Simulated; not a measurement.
# WCrO4 at 2 levels of theory: results, times and hardware

The system is a crystal of composition WCrO4. A relaxation of cell and atoms at the r²SCAN level (6 atoms, 8×8×12 k mesh) took 16 min, on 1 thread of an Arm Neoverse N1.

Starting cell: 6 atoms, space group Cmmm, edges of 4.661, 4.661 and 2.924 Å, angles of 90°, 90° and 92°, 10.58 Å³ per atom. Relaxations of cell and atoms, computed with an electronic-structure code. Settings: an 8×8×12 k mesh.

| Method | Basis | Relaxed volume (Å³/atom) | Gap (eV) | Net moment (μB) | Wall time | Hardware | Notes |
| --- | --- | --- | --- | --- | --- | --- | --- |
| PBE | PAW, 420 eV | 10.33 | none | – | 71 s | 1 thread, Intel Xeon Platinum 8581C (Emerald Rapids) | no spin polarisation |
| r²SCAN | PAW, 500 eV | 10.51 | none | 3.23 | 16 min | 1 thread, Arm Neoverse N1 | spin-polarised; also populations |

No cost ratio is given, since the runs differ in hardware and settings.

The r²SCAN run was launched with `dft run input.yaml --threads 1 --pin off --max-ram 2560MiB --backend cpu --events-out ev --progress --plain --runs-dir out`.

Times are wall-clock times, each measured once on a shared host, where other jobs can slow it. The times of the program are those of a development build of December 2026. With spin, its times can include a search for a lower state. Some runs may not have reached the lowest state. Results belong to these settings; their convergence is not shown here.
